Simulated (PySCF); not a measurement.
What M06-L and r²SCAN cost for HoB3H12

HoB3H12 has 16 atoms, and is taken here as neutral and with spin multiplicity 1. A run at the r²SCAN level (135 basis functions) finished in 33 s in PySCF, on 4 threads of an Intel Xeon at 2.5 GHz (Skylake/Cascade Lake), building on an earlier run. Every run below took under a minute.

Neighbour distances: Ho–B 2.43 Å, Ho–H 2.24 to 2.28 Å, B–H 1.20 to 1.26 Å. Single points with forces, computed with PySCF 2.14.0. Settings: Ho lcecp-1-SVP with ECP56, B def2-SVP, H def2-SVP (135 functions); density fitting; 10 f electrons in the core, outside the multiplicity; started from an earlier run. Hardware for each run: 4 threads of an Intel Xeon at 2.5 GHz (Skylake/Cascade Lake).

Method  Energy (hartree)  HOMO–LUMO gap (eV)  Wall time
M06-L   −119.44696        5.68                36 s
r²SCAN  −119.36761        5.33                33 s

No cost ratio is given, because of a start from an earlier run.

The r²SCAN run was launched with:
    OMP_NUM_THREADS=4 python run.py

Each time is the wall time of a single run on a host shared with other jobs, which makes it rough. Results belong to these settings; their convergence is not shown here.
